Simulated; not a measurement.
Timings for COW: PBE, PBE0 and more

COW has 3 atoms, and is taken here with a charge of +2 and with spin multiplicity 3, which need not be its ground state. A run at the PBE0-D4/def2-SVP level (60 basis functions) finished in 2.8 min, on 2 threads of an Arm Neoverse V2.

Neighbour distances: W–C 2.09 Å, C–O 1.11 Å. Single points, run with an electronic-structure code. Settings: unrestricted; core potential.

Method     Basis                    Energy (hartree)  Wall time  Hardware                                         Notes
LDA        def2-TZVPP               −178.44916        1.7 min    2 threads, Arm Neoverse V2
PBE-D4     def2-TZVPP               −179.40405        7.9 min    2 threads, Arm Neoverse V2
r²SCAN-D4  def2-TZVPP               −179.47406        2.4 min    2 threads, Arm Neoverse V2
B3LYP-D4   def2-TZVPP               −179.51988        3.0 min    2 threads, Arm Neoverse V2
PBE0-D4    def2-SVP (60 functions)  −179.22039        2.8 min    2 threads, Arm Neoverse V2
ωB97M-V    def2-TZVPP               −179.38744        11 min     2 threads, Intel Xeon Platinum 8375C (Ice Lake)
B2PLYP     def2-TZVPP               −179.30288        6.7 min    2 threads, Arm Neoverse V2                       2 frozen orbitals

No ratio to PBE-D4/def2-TZVPP is drawn for the higher levels, because of different hardware or settings or searches for a lower state. ⟨S²⟩ of the unrestricted determinant reaches 2.90, against 2.00 for a pure spin state.

The PBE0-D4/def2-SVP run was launched with:
    dft run input.yaml --threads 2 --pin off --max-ram 5120MiB --backend cpu --events-out ev --progress --plain --runs-dir out

Times are wall-clock times, each measured once on a shared host, where other jobs can slow it. The times of the program are those of a development build of December 2026. Unless noted, its times include a search for a lower state from other starts. The results hold for the settings shown, and need not be converged.
